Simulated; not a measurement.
Timings for MgAlH2O: PBE, CCSD(T) and more

MgAlH2O (SMILES [OH][Al][MgH]) has 5 atoms, and is taken here as neutral and with spin multiplicity 2. A run at the CCSD(T)/def2-TZVPP level (133 basis functions) needed 55 s, on 2 threads of an Intel Xeon Platinum 8488C (Sapphire Rapids).

Neighbour distances: Mg–Al 2.82 Å, Al–O 1.70 Å, Mg–H 1.72 Å, O–H 0.96 Å. Single points, computed with an electronic-structure code. Settings: def2-TZVPP (133 functions); unrestricted. Hardware for each run: 2 threads of an Intel Xeon Platinum 8488C (Sapphire Rapids).

Method     Energy (hartree)  Correlation energy (hartree)  Wall time  Notes
PBE-D4     −518.63769        –                             2.4 s
r²SCAN-D4  −518.88328        –                             4.8 s
B3LYP-D4   −519.02749        –                             3.2 s
PBE0-D4    −518.67586        –                             3.8 s
ωB97M-V    −518.91561        –                             12 s
CCSD(T)    −518.14685        −0.53820                      55 s       7 frozen orbitals

No ratio to PBE-D4 is drawn for the higher levels, because of different settings or searches for a lower state.

The CCSD(T) run was launched with:
    dft run in.yaml --threads 2 --pin off --events-out ev --progress --plain --max-ram 4352MiB

Each time is the wall time of a single run on a host shared with other jobs, which makes it rough. The times of the program are those of a development build of December 2026. Unless noted, its times include a search for a lower state from other starts. Results belong to these settings; their convergence is not shown here.
